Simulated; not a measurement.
What PBE and MP2 cost for Ni4

Ni4 has 4 atoms, and is taken here with a charge of +1 and with spin multiplicity 4, which need not be its ground state. A run at the MP2/def2-TZVP level (180 basis functions) took 3.4 min, on 4 threads of an Arm Neoverse N1, building on an earlier run. Every run below took under five minutes.

Neighbour distances: Ni–Ni 2.22 Å. Single points, run with an electronic-structure code. Settings: unrestricted; no search from other starts. Hardware for each run: 4 threads of an Arm Neoverse N1.

Method     Basis                      Energy (hartree)  Correlation energy (hartree)  Wall time  Notes
LDA        def2-TZVP (180 functions)  −6022.60436       –                             4.8 s      started from an earlier run
PBE-D4     def2-TZVP (180 functions)  −6032.25039       –                             9.5 s      started from an earlier run
r²SCAN-D4  def2-TZVP (180 functions)  −6033.09115       –                             28 s       started from an earlier run
HF         STO-3G (72 functions)      −5960.61898       –                             10 s
PBE0-D4    def2-TZVP (180 functions)  −6032.11646       –                             2.2 min    started from an earlier run
MP2        def2-TZVP (180 functions)  −6029.53410       −2.58182                      3.4 min    20 frozen orbitals; started from an earlier run

No ratio to PBE-D4/def2-TZVP is drawn for r²SCAN-D4/def2-TZVP, PBE0-D4/def2-TZVP or MP2/def2-TZVP, because of a start from an earlier run. ⟨S²⟩ of the unrestricted determinant reaches 11.66, against 3.75 for a pure spin state.

The MP2/def2-TZVP run was launched with:
    dft run in.yaml --threads 4 --pin off --events-out ev --progress --plain --max-ram 8704MiB

Times are wall-clock times, each measured once on a host shared with other jobs, which makes it rough. The times of the program are those of a development build of December 2026. Results belong to these settings; their convergence is not shown here.
